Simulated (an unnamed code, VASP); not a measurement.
# Timings for Au26: r²SCAN

The system is a supercell of composition Au26. A relaxation of the atoms at the r²SCAN level (26 atoms, 4×4×4 k mesh) needed 33 min in VASP, on one NVIDIA H100 GPU and 1 MPI rank on an AMD EPYC 7R13 (Zen 3).

Starting cell: 26 atoms, edges of 8.749 Å, angles of 60°, 18.21 Å³ per atom. Relaxation of the atoms, computed with VASP 6.6.1. Settings: plane waves to 520 eV with PAW (Au); a 4×4×4 k mesh; no spin polarisation. r²SCAN took 33 min on one NVIDIA H100 GPU and 1 MPI rank on an AMD EPYC 7R13 (Zen 3). Result: no gap.

The time of r²SCAN includes a first step with PBE, which took 4.0 min.

Another structure of this composition, at the start: 26 atoms, edges of 8.663 Å, angles of 60°, 17.68 Å³ per atom. Relaxation of the atoms, computed with the unnamed code. Further output: fields on a grid. Settings: plane waves to 420 eV with PAW; a 4×4×4 k mesh; no spin polarisation; PBEsol. Result: no gap.

Each step of the r²SCAN run was launched with `mpirun -np 1 vasp_std > vasp.out`.

Times are wall-clock times, each measured once on a shared host, where other jobs can slow it. Other jobs may have used the GPU too. The unnamed code was a development build of December 2026. The results hold for the settings shown, and need not be converged.
